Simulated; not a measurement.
What PBE and r²SCAN cost for V3Au

The system is a crystal of composition V3Au. A relaxation of cell and atoms at the r²SCAN level (4 atoms, 6×6×6 k mesh) took 74 s, on 1 thread of an Arm Neoverse V2.

Starting cell: 4 atoms, space group Pm-3m, edges of 3.964 Å, angles of 90°, 15.57 Å³ per atom. Relaxations of cell and atoms, computed with an electronic-structure code.

Method  Basis        k mesh    Relaxed volume (Å³/atom)  Gap (eV)  Net moment (μB)  Wall time  Hardware                                       Notes
PBE     PAW, 420 eV  10×10×10  14.50                     none      –                30 s       1 thread, Intel Xeon 6975P-C (Granite Rapids)  no spin polarisation
PBEsol  PAW, 420 eV  6×6×6     13.95                     none      0.00             44 s       1 thread, Arm Neoverse V1                      spin-polarised; also populations
r²SCAN  PAW, 500 eV  6×6×6     14.50                     none      2.93             74 s       1 thread, Arm Neoverse V2                      spin-polarised; also populations

No ratio to PBE is drawn for r²SCAN, since the runs differ in hardware and settings.

The r²SCAN run was launched with:
    dft run input.yaml --threads 1 --pin off --max-ram 2560MiB --backend cpu --events-out ev --progress --plain --runs-dir out

Times are wall-clock times, each measured once on a shared host, where other jobs can slow it. The program was a development build of December 2026, and later builds may differ in speed. With spin, its times can include a search for a lower state. Some runs may not have reached the lowest state. Results belong to these settings; their convergence is not shown here.
